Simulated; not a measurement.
# Timings for C2H6NO: BLYP and PBE0

C2H6NO has 10 atoms, and is taken here with a charge of +1 and with spin multiplicity 1. A geometry optimisation at the PBE0-D4/def2-SVP level (86 basis functions) took 27 s, on 1 thread of an Arm Neoverse V2. Every run below took under a minute.

Neighbour distances at the start: C–O 1.21 Å, C–N 1.30 Å, N–H 1.01 Å, C–H 1.08 to 1.10 Å. No bond of normal length joins CH2O and CH4N, which come within 1.89 Å. Geometry optimisations, computed with an electronic-structure code. Hardware for each run: 1 thread of an Arm Neoverse V2.

| Method | Basis | Energy (hartree) | Wall time | Notes |
| --- | --- | --- | --- | --- |
| BLYP-D4 | STO-3G (26 functions) | −206.74138 | 17 s | unrestricted |
| PBE0-D4 | def2-SVP (86 functions) | −209.10483 | 27 s |  |

No ratio is drawn from the two times, since the runs differ in settings.

The PBE0-D4/def2-SVP run was launched with `dft run input.yaml --threads 1 --pin off --max-ram 2048MiB --backend cpu --events-out ev --progress --plain --runs-dir out`.

Times are wall-clock times, each measured once on a shared host, where other jobs can slow it. The times of the program are those of a development build of December 2026. Unless noted, its times include a search for a lower state from other starts. Results belong to these settings; their convergence is not shown here.
